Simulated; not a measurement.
# How long does CCSD(T) take for AlH3S?

AlH3S has 5 atoms, and is taken here as neutral and with spin multiplicity 1. A run at the CCSD(T)/def2-TZVPP level (126 basis functions) took 4.3 s, on 2 threads of an Intel Xeon Platinum 8259CL (Cascade Lake).

Neighbour distances: Al–S 2.69 Å, S–H 1.34 Å, Al–H 1.67 Å. Single points, run with an electronic-structure code. Each one ran with 2 threads of an Intel Xeon Platinum 8259CL (Cascade Lake).

| Method | Basis | Energy (hartree) | Correlation energy (hartree) | HOMO–LUMO gap (eV) | Wall time | Notes |
| --- | --- | --- | --- | --- | --- | --- |
| LDA | def2-TZVPP (126 functions) | −639.93808 | – | – | 0.75 s |  |
| PBE-D4 | def2-TZVPP (126 functions) | −642.08317 | – | – | 1.1 s |  |
| B97M-V | def2-TZVPP (126 functions) | −642.23567 | – | – | 4.0 s |  |
| r²SCAN-D4 | def2-TZVPP (126 functions) | −642.33113 | – | – | 1.8 s |  |
| HF | STO-3G (21 functions) | −633.80960 | – | – | 0.10 s |  |
| B3LYP-D4 | def2-TZVPP (126 functions) | −642.44575 | – | – | 1.4 s |  |
| PBE0-D4 | def2-TZVPP (126 functions) | −642.13814 | – | 3.86 | 1.4 s |  |
| ωB97M-V | def2-TZVPP (126 functions) | −642.34541 | – | – | 3.4 s |  |
| B2PLYP | def2-TZVPP (126 functions) | −642.14453 | – | – | 2.2 s | 10 frozen orbitals |
| MP2 | def2-QZVPP (230 functions) | −641.46747 | −0.28385 | – | 5.5 s | 10 frozen orbitals |
| RPA@PBE | def2-TZVPP (126 functions) | −641.64259 | −0.50488 | – | 1.8 s | 10 frozen orbitals |
| CCSD(T) | def2-TZVPP (126 functions) | −641.48083 | −0.31524 | – | 4.3 s | 10 frozen orbitals |

On like hardware and at like settings, B2PLYP/def2-TZVPP took about 1.9 times as long as PBE-D4/def2-TZVPP, RPA@PBE/def2-TZVPP about 1.5 times and CCSD(T)/def2-TZVPP about 3.7 times. No ratio to PBE-D4/def2-TZVPP is drawn for MP2/def2-QZVPP, since the runs differ in settings.

The CCSD(T)/def2-TZVPP run was launched with `dft run in.yaml --threads 2 --pin off --events-out ev --progress --plain --max-ram 4352MiB`.

Each time is the wall time of a single run on a shared host, where other jobs can slow it. The times of the program are those of a development build of December 2026. Unless noted, its times include a search for a lower state from other starts. Results belong to these settings; their convergence is not shown here.
